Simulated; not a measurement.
# What HF and r²SCAN cost for CH5NOS

CH5NOS (SMILES CN[SH]=O) has 9 atoms, and is taken here as neutral and with spin multiplicity 1. A run at the r²SCAN-D4/def2-SVP level (85 basis functions) took 1.2 s, on 2 threads of an Arm Neoverse V2.

Neighbour distances include: S–O 1.46 Å, N–S 1.73 Å, C–N 1.45 Å, S–H 1.42 Å. Single points, computed with an electronic-structure code. Each run used 2 threads of an Arm Neoverse V2.
- r²SCAN-D4 (def2-SVP, 85 functions; no search from other starts): 1.2 s; energy −568.83176 hartree
- HF (STO-3G, 29 functions): 0.10 s; energy −560.85595 hartree

No ratio is drawn from the two times, since the runs differ in settings.

The r²SCAN-D4/def2-SVP run was launched with `dft run input.yaml --threads 2 --pin off --max-ram 4350MiB --events-out events.jsonl --progress --plain --runs-dir runs`.

Times are wall-clock times, each measured once on a shared host, where other jobs can slow it. The times of the program are those of a development build of December 2026. Unless noted, its times include a search for a lower state from other starts. The results hold for the settings shown, and need not be converged.
